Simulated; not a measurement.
# The cost of calculations on CH5F2NSi

CH5F2NSi has 10 atoms, and is taken here as neutral and with spin multiplicity 1. A run at the CCSD(T)/def2-TZVPP level (236 basis functions) needed 83 s, on 4 threads of a virtual AMD Turin.

Neighbour distances include: Si–F 1.59 Å, Si–N 1.69 Å, Si–C 1.84 Å, N–H 1.00 Å. The geometry need not be a minimum. Single points, run with an electronic-structure code. Each one ran with 4 threads of a virtual AMD Turin.

| Method | Basis | Energy (hartree) | Correlation energy (hartree) | HOMO–LUMO gap (eV) | Wall time | Notes |
| --- | --- | --- | --- | --- | --- | --- |
| BLYP-D4 | def2-TZVPP (236 functions) | −585.33773 | – | – | 1.9 s |  |
| PBE-D4 | def2-TZVPP (236 functions) | −584.92316 | – | – | 1.8 s |  |
| B97M-V | def2-TZVPP (236 functions) | −585.23304 | – | – | 4.9 s |  |
| r²SCAN-D4 | def2-TZVPP (236 functions) | −585.22719 | – | – | 3.0 s |  |
| HF | STO-3G (34 functions) | −575.82239 | – | – | 0.25 s |  |
| B3LYP-D4 | def2-TZVPP (236 functions) | −585.42229 | – | – | 2.2 s |  |
| PBE0-D4 | def2-TZVPP (236 functions) | −584.96454 | – | 8.77 | 2.4 s |  |
| ωB97M-V | def2-TZVPP (236 functions) | −585.27662 | – | – | 5.0 s |  |
| B2PLYP | def2-TZVPP (236 functions) | −585.08448 | – | – | 4.0 s | 9 frozen orbitals |
| MP2 | def2-QZVPP (448 functions) | −584.50387 | −1.09163 | – | 15 s | 9 frozen orbitals |
| RPA@PBE | def2-TZVPP (236 functions) | −584.90228 | −1.57242 | – | 3.8 s | 9 frozen orbitals |
| CCSD(T) | def2-TZVPP (236 functions) | −584.45338 | −1.06529 | – | 83 s | 9 frozen orbitals |

On like hardware and at like settings, B2PLYP/def2-TZVPP took about 2.3 times as long as PBE-D4/def2-TZVPP, RPA@PBE/def2-TZVPP about 2.1 times and CCSD(T)/def2-TZVPP about 47 times. No ratio to PBE-D4/def2-TZVPP is drawn for MP2/def2-QZVPP, since the runs differ in settings.

The CCSD(T)/def2-TZVPP run was launched with `dft run in.yaml --threads 4 --pin off --events-out ev --progress --plain --max-ram 9574MiB`.

Each time is the wall time of a single run on a host shared with other jobs, which makes it rough. The program was a development build of December 2026, and later builds may differ in speed. Unless noted, its times include a search for a lower state from other starts. Results belong to these settings; their convergence is not shown here.
